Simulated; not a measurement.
C2H10Si2: results and run times by method

C2H10Si2 has 14 atoms, and is taken here with a charge of +1 and with spin multiplicity 2. A run at the PBE0/def2-TZVPD level (250 basis functions) finished in 71 s, on 2 threads of an Arm Neoverse V1. Every run below took under five minutes.

Neighbour distances: Si–C 1.89 to 1.90 Å, Si–H 1.51 Å, C–H 1.11 Å. Single point, computed with an electronic-structure code. Settings: def2-TZVPD (250 functions); unrestricted. PBE0 took 71 s on 2 threads of an Arm Neoverse V1. Result: energy −660.53807 hartree.

Another geometry was used too. Neighbour distances: Si–C 2.09 to 2.10 Å, Si–H 1.67 Å, C–H 1.22 to 1.23 Å. The geometry need not be a minimum. Single point with forces, computed with an electronic-structure code. Settings: aug-cc-pVTZ (422 functions); unrestricted. LC-ωPBE took 51 s on 4 threads of an Arm Neoverse V1. Result: energy −660.54719 hartree.

The PBE0/def2-TZVPD run was launched with:
    dft run input.yaml --threads 2 --pin off --max-ram 4350MiB --events-out events.jsonl --progress --plain --runs-dir runs

Each time is the wall time of a single run on a host shared with other jobs, which makes it rough. The times of the program are those of a development build of December 2026. Unless noted, its times include a search for a lower state from other starts. The results hold for the settings shown, and need not be converged.
